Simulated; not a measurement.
# The cost of calculations on C4H4BrNS

C4H4BrNS (SMILES Cc1cnc(Br)s1) has 11 atoms, and is taken here as neutral and with spin multiplicity 1. A run at the CCSD(T)/def2-SVP level (140 basis functions) took 57 s, on 2 threads of an Arm Neoverse V2. Every run below took under a minute.

Neighbour distances include: C–Br 1.89 Å, C–S 1.75 Å, C–N 1.29 to 1.37 Å, C–C 1.37 to 1.50 Å. Single points, computed with an electronic-structure code. Each one ran with 2 threads of an Arm Neoverse V2.

| Method | Basis | Energy (hartree) | Correlation energy (hartree) | Wall time | Notes |
| --- | --- | --- | --- | --- | --- |
| MP2 | def2-TZVPP (301 functions) | −3179.55649 | −1.29507 | 18 s | 19 frozen orbitals |
| CCSD(T) | def2-SVP (140 functions) | −3178.70490 | −1.13468 | 57 s | 19 frozen orbitals |

No ratio is drawn from the two times, since the runs differ in settings.

Another geometry was used too. Neighbour distances include: C–Br 1.86 Å, C–S 1.74 to 1.75 Å, C–N 1.28 to 1.35 Å, C–C 1.36 to 1.48 Å. Single point, run with an electronic-structure code. Settings: def2-SVP (140 functions); no search from other starts. r²SCAN-D4 took 4.5 s on 2 threads of an Arm Neoverse V2. Result: energy −3181.18235 hartree, HOMO–LUMO gap 4.36 eV.

The CCSD(T)/def2-SVP run was launched with `dft run input.yaml --threads 2 --pin off --max-ram 5220MiB --events-out events.jsonl --progress --plain --runs-dir runs`.

Each time is the wall time of a single run on a shared host, where other jobs can slow it. The program was a development build of December 2026, and later builds may differ in speed. Unless noted, its times include a search for a lower state from other starts. The results hold for the settings shown, and need not be converged.
